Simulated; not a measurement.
# GeN2H5F2: results and run times by method

GeN2H5F2 has 10 atoms, and is taken here with a charge of +1 and with spin multiplicity 1. A run at the r²SCAN-D4/def2-SVP level (113 basis functions) finished in 2.5 s, on 2 threads of an Arm Neoverse V2. Every run below took under ten seconds.

Neighbour distances: Ge–F 1.85 to 1.86 Å, N–N 1.43 Å, N–H 1.02 to 1.04 Å. No bond of normal length joins GeF2 and N2H5, which come within 1.93 Å. Single points, run with an electronic-structure code. Each one ran with 2 threads of an Arm Neoverse V2.

| Method | Basis | Energy (hartree) | HOMO–LUMO gap (eV) | Wall time | Notes |
| --- | --- | --- | --- | --- | --- |
| r²SCAN-D4 | def2-SVP (113 functions) | −2388.34466 | 4.94 | 2.5 s | no search from other starts |
| HF | STO-3G (43 functions) | −2357.97916 | – | 0.24 s |  |

No cost ratio is given, since the runs differ in settings.

The r²SCAN-D4/def2-SVP run was launched with `dft run input.yaml --threads 2 --pin off --max-ram 4350MiB --events-out events.jsonl --progress --plain --runs-dir runs`.

Each time is the wall time of a single run on a shared host, where other jobs can slow it. The program was a development build of December 2026, and later builds may differ in speed. Unless noted, its times include a search for a lower state from other starts. Results belong to these settings; their convergence is not shown here.
